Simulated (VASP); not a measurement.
# The cost of calculations on KCl2

The system is a crystal of composition KCl2. A run at the r²SCAN level (3 atoms, 12×12×10 k mesh) took 8.7 min in VASP, with 1 MPI rank on an Intel Xeon Platinum 8259CL (Cascade Lake). Every run below took under ten minutes.

Cell: 3 atoms, space group P4/mmm, edges of 4.230, 4.230 and 5.329 Å, angles of 90°, 31.79 Å³ per atom. Single points with forces and stress, run with VASP 6.6.1. Settings: plane waves to 520 eV with PAW (Cl, K_sv); a 12×12×10 k mesh; no spin polarisation. Each run used 1 MPI rank on an Intel Xeon Platinum 8259CL (Cascade Lake).
- PBE: 2.9 min; no gap, pressure 0.0 GPa, largest force 0.001 eV/Å
- PBEsol: 2.7 min; no gap, pressure −1.3 GPa, largest force 0.040 eV/Å
- r²SCAN: 8.7 min; no gap, pressure −0.8 GPa, largest force 0.033 eV/Å

No ratio to PBE is drawn for r²SCAN, because of possibly different loads on the hosts. The time of r²SCAN includes a first step with PBE, which took 2.1 min. A busy host probably lengthened the run of r²SCAN.

Each step of the r²SCAN run was launched with `mpirun -np 1 vasp_std > vasp.out`.

Each time is the wall time of a single run on a shared host, where other jobs can slow it. Results belong to these settings; their convergence is not shown here.
